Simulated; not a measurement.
# How long does BCCD(T) take for CH4AlNO?

CH4AlNO has 8 atoms, and is taken here with a charge of −1 and with spin multiplicity 2. A run at the BCCD(T)/6-31G level (48 basis functions) took 19 s, on 2 threads of an Arm Neoverse V1. Every run below took under a minute.

Neighbour distances include: Al–O 2.10 Å, C–O 1.23 Å, C–N 1.32 Å, Al–H 1.66 Å. Single points, computed with an electronic-structure code. Settings: restricted open-shell. Each run used 2 threads of an Arm Neoverse V1.
- BHLYP (6-31G*, 68 functions): 3.7 s; energy −412.73088 hartree
- BCCD(T) (6-31G, 48 functions; no frozen orbitals): 19 s; energy −411.64199 hartree, correlation energy −0.39872 hartree

No ratio is drawn from the two times, since the runs differ in settings.

The BCCD(T)/6-31G run was launched with `dft run in.yaml --threads 2 --pin off --events-out ev --progress --plain --max-ram 4352MiB`.

Each time is the wall time of a single run on a shared host, where other jobs can slow it. The times of the program are those of a development build of December 2026. Unless noted, its times include a search for a lower state from other starts. Results belong to these settings; their convergence is not shown here.
